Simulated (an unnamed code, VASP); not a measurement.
# ZrMo: results and run times by method

The system is a crystal of composition ZrMo. A run at the B3LYP-D3(BJ) level (2 atoms, 5×5×3 k mesh) needed 28 s in the unnamed code, on 2 threads of an Intel Xeon Platinum 8175M (Skylake).

Cell: 2 atoms, space group Cmmm, edges of 2.998, 2.998 and 4.503 Å, angles of 90°, 90° and 112.3°, 18.72 Å³ per atom. Single points with forces and stress, computed with the unnamed code. Settings: plane waves to 420 eV with PAW; no spin polarisation.
- PBE (6×6×4 mesh): 2.2 s on 1 thread of an Arm Neoverse V1; no gap, pressure −1.4 GPa
- B3LYP-D3(BJ) (5×5×3 mesh): 28 s on 2 threads of an Intel Xeon Platinum 8175M (Skylake); no gap, pressure −11.0 GPa

No cost ratio is given, since the runs differ in hardware and settings.

The cell is the same as above. Single points with forces and stress, run with VASP 6.6.1. Settings: a 6×6×4 k mesh; no spin polarisation. Each run used 1 MPI rank on an Intel Xeon Platinum 8488C (Sapphire Rapids).
- PBE-D3(BJ) (plane waves to 500 eV with PAW (Mo_sv, Zr_sv)): no gap, pressure −6.8 GPa
- r²SCAN (plane waves to 550 eV with PAW (Mo_sv, Zr_sv); also fields on a grid): no gap, pressure −2.0 GPa

The B3LYP-D3(BJ) run was launched with `dft run input.yaml --threads 2 --pin off --max-ram 5632MiB --backend cpu --events-out ev --progress --plain --runs-dir out`.

Times are wall-clock times, each measured once on a shared host, where other jobs can slow it. The times of the unnamed code are those of a development build of December 2026. The 5×5×3 mesh is coarse, and a denser one would cost more. The results hold for the settings shown, and need not be converged.
